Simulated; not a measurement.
# The cost of calculations on CH2GeOSn

CH2GeOSn has 6 atoms, and is taken here as neutral and with spin multiplicity 1. A run at the r²SCAN-D4/def2-SVP level (96 basis functions) needed 3.9 s, on 1 thread of an Arm Neoverse V1.

Neighbour distances include: Sn–C 2.01 Å, Ge–O 1.77 Å, Ge–C 2.02 Å, O–H 0.95 Å. Single points, run with an electronic-structure code. Hardware for each run: 1 thread of an Arm Neoverse V1.

| Method | Basis | Energy (hartree) | Wall time | Notes |
| --- | --- | --- | --- | --- |
| r²SCAN-D4 | def2-SVP (96 functions) | −2405.45659 | 3.9 s | no search from other starts; core potential |
| HF | STO-3G (57 functions) | −8127.31642 | 1.4 s |  |

No cost ratio is given, since the runs differ in settings.

The r²SCAN-D4/def2-SVP run was launched with `dft run input.yaml --threads 1 --pin off --max-ram 2610MiB --events-out events.jsonl --progress --plain --runs-dir runs`.

Each time is the wall time of a single run on a shared host, where other jobs can slow it. The times of the program are those of a development build of December 2026. Unless noted, its times include a search for a lower state from other starts. The results hold for the settings shown, and need not be converged.
